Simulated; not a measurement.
# Timings for PNH4O: HF and r²SCAN

PNH4O has 7 atoms, and is taken here as neutral and with spin multiplicity 1. A run at the r²SCAN-D4/def2-SVP level (66 basis functions) took 2.1 s, on 2 threads of an AMD EPYC (Zen 3). Every run below took under ten seconds.

Neighbour distances: P–O 1.46 Å, P–N 1.67 Å, N–H 1.00 to 1.01 Å. No bond of normal length joins PNH2O, H and H, which come within 0.80 Å. Single points, run with an electronic-structure code. Hardware for each run: 2 threads of an AMD EPYC (Zen 3).

| Method | Basis | Energy (hartree) | Wall time | Notes |
| --- | --- | --- | --- | --- |
| r²SCAN-D4 | def2-SVP (66 functions) | −473.41117 | 2.1 s | no search from other starts |
| HF | STO-3G (23 functions) | −466.70259 | 0.39 s |  |

No ratio is drawn from the two times, since the runs differ in settings.

The r²SCAN-D4/def2-SVP run was launched with `dft run input.yaml --threads 2 --pin off --max-ram 4350MiB --events-out events.jsonl --progress --plain --runs-dir runs`.

Each time is the wall time of a single run on a shared host, where other jobs can slow it. The times of the program are those of a development build of December 2026. Unless noted, its times include a search for a lower state from other starts. Results belong to these settings; their convergence is not shown here.
